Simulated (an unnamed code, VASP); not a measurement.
# CoH at 4 levels of theory: results, times and hardware

The system is a crystal of composition CoH. A run at the HSE06 level (2 atoms, 6×6×6 k mesh) finished in 25 min in VASP, with 1 MPI rank on an Intel Xeon Platinum 8375C (Ice Lake).

Cell: 2 atoms, space group Fm-3m, edges of 2.606 Å, angles of 60°, 6.26 Å³ per atom. Single points with populations, run with VASP 6.6.1. Settings: plane waves to 520 eV with PAW (Co, H); spin-polarised.

| Method | k mesh | Gap (eV) | Pressure (GPa) | Net moment (μB) | Wall time | Hardware | Notes |
| --- | --- | --- | --- | --- | --- | --- | --- |
| PBE | 8×8×8 | none | 2.8 | 1.18 | 7.7 s | 1 MPI rank, Intel Xeon 6975P-C (Granite Rapids) |  |
| r²SCAN-D4 | 6×6×6 shifted | none | −0.6 | 1.45 | 8.3 min | 1 MPI rank, Intel Xeon 6975P-C (Granite Rapids) | symmetry off |
| HSE06 | 6×6×6 | none | 15.3 | 1.86 | 25 min | 1 MPI rank, Intel Xeon Platinum 8375C (Ice Lake) | also fields on a grid |

No ratio to PBE is drawn for r²SCAN-D4 or HSE06, since the runs differ in hardware or settings. The times of r²SCAN-D4 and HSE06 include a first step with PBE, which took 94 s and 6.7 s.

The starting cell is the same as above. Relaxations of cell and atoms, run with the unnamed code. Settings: spin-polarised.

| Method | Basis | k mesh | Relaxed volume (Å³/atom) | Gap (eV) | Net moment (μB) | Hardware | Notes |
| --- | --- | --- | --- | --- | --- | --- | --- |
| PBE | PAW, 420 eV | 26×26×26 | 6.34 | none | 1.20 | 1 thread, Intel Xeon Platinum 8488C (Sapphire Rapids) | also populations |
| r²SCAN+U | PAW, 500 eV | 12×12×12 | 7.09 | none | 1.89 | 2 threads, Arm Neoverse V1 | U = 1 eV on Co |

Each step of the HSE06 run was launched with `mpirun -np 1 vasp_std > vasp.out`.

Times are wall-clock times, each measured once on a host shared with other jobs, which makes it rough. The unnamed code was a development build of December 2026. The 6×6×6 mesh is coarse, and a denser one would cost more. Some runs may not have reached the lowest state. Results belong to these settings; their convergence is not shown here.
